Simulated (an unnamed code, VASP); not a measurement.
# What r²SCAN cost for PtGeTe

The system is a crystal of composition PtGeTe. A relaxation of cell and atoms at the r²SCAN+rVV10 level (12 atoms, 4×4×4 k mesh) needed 63 s in the unnamed code, on one NVIDIA H100 GPU and 2 threads of an AMD EPYC 7R13 (Zen 3).

Starting cell: 12 atoms, space group P2_13, edges of 6.254 Å, angles of 90°, 20.39 Å³ per atom. Relaxation of cell and atoms, run with the unnamed code. Settings: plane waves to 500 eV with PAW; a 4×4×4 k mesh; no spin polarisation. r²SCAN+rVV10 took 63 s on one NVIDIA H100 GPU and 2 threads of an AMD EPYC 7R13 (Zen 3). Result: relaxed volume 20.56 Å³/atom, gap 0.59 eV.

The cell is the same as at the start above. Single point with forces and stress, computed with VASP 6.6.1. Settings: plane waves to 500 eV with PAW (Ge_d, Pt, Te); a 4×4×4 k mesh; no spin polarisation; PBEsol with 1 MPI rank on an Intel Xeon. Result: gap 0.45 eV, pressure −0.1 GPa, largest force 0.025 eV/Å.

Times are wall-clock times, each measured once on a shared host, where other jobs can slow it. Other jobs may have used the GPU too. The times of the unnamed code are those of a development build of December 2026. Gaps are read on the k mesh, which can miss the band edges. Results belong to these settings; their convergence is not shown here.
